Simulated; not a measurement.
# The cost of calculations on Cu2F

Cu2F has 3 atoms, and is taken here as neutral and with spin multiplicity 2. A run at the PBE0-D4/def2-TZVP level (121 basis functions) needed 3.4 s, on 4 threads of an Arm Neoverse V1, building on an earlier run.

Neighbour distances: Cu–Cu 2.28 Å, Cu–F 1.75 Å. Single points, computed with an electronic-structure code. Settings: def2-TZVP (121 functions); unrestricted; no search from other starts; started from an earlier run. Hardware for each run: 4 threads of an Arm Neoverse V1.

| Method | Energy (hartree) | Dipole (D) | Wall time | Notes |
| --- | --- | --- | --- | --- |
| PBE-D4 | −3380.36534 | 4.73 | 2.2 s | also forces |
| r²SCAN-D4 | −3380.86739 | – | 4.5 s |  |
| HF | −3377.37508 | – | 2.5 s |  |
| PBE0-D4 | −3380.34361 | – | 3.4 s |  |
| r²SCAN0-D4 | −3380.73823 | – | 6.5 s |  |

No ratio to PBE-D4 is drawn for r²SCAN-D4, PBE0-D4 or r²SCAN0-D4, since the runs differ in settings.

The PBE0-D4 run was launched with `dft run in.yaml --threads 4 --pin off --events-out ev --progress --plain --max-ram 3916MiB`.

Times are wall-clock times, each measured once on a shared host, where other jobs can slow it. The times of the program are those of a development build of December 2026. Results belong to these settings; their convergence is not shown here.
